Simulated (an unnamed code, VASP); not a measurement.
# Timings for NaNbI6: r²SCAN

The system is a crystal of composition NaNbI6. A relaxation of cell and atoms at the r²SCAN+rVV10 level (8 atoms, 4×4×4 k mesh) took 2.1 min in the unnamed code, on 4 threads of an AMD EPYC 7R43 (Zen 3).

Starting cell: 8 atoms, space group R-3, edges of 7.205, 7.205 and 7.729 Å, angles of 62.2°, 90° and 60°, 36.62 Å³ per atom. Relaxation of cell and atoms, computed with the unnamed code. Settings: plane waves to 500 eV with PAW; a 4×4×4 k mesh; no spin polarisation. r²SCAN+rVV10 took 2.1 min on 4 threads of an AMD EPYC 7R43 (Zen 3). Result: relaxed volume 37.36 Å³/atom, gap 0.73 eV.

The cell is the same as at the start above. Single point with forces, stress and fields on a grid, computed with VASP 6.6.1. Settings: plane waves to 500 eV with PAW (I, Na_pv, Nb_sv); a 4×4×4 k mesh; no spin polarisation; PBEsol. Result: gap 0.48 eV, pressure 0.0 GPa.

The r²SCAN+rVV10 run was launched with `dft run input.yaml --threads 4 --pin off --max-ram 4608MiB --backend cpu --events-out ev --progress --plain --runs-dir out`.

Times are wall-clock times, each measured once on a shared host, where other jobs can slow it. The unnamed code was a development build of December 2026, and later builds may differ in speed. Gaps are read on the k mesh, which can miss the band edges. Results belong to these settings; their convergence is not shown here.
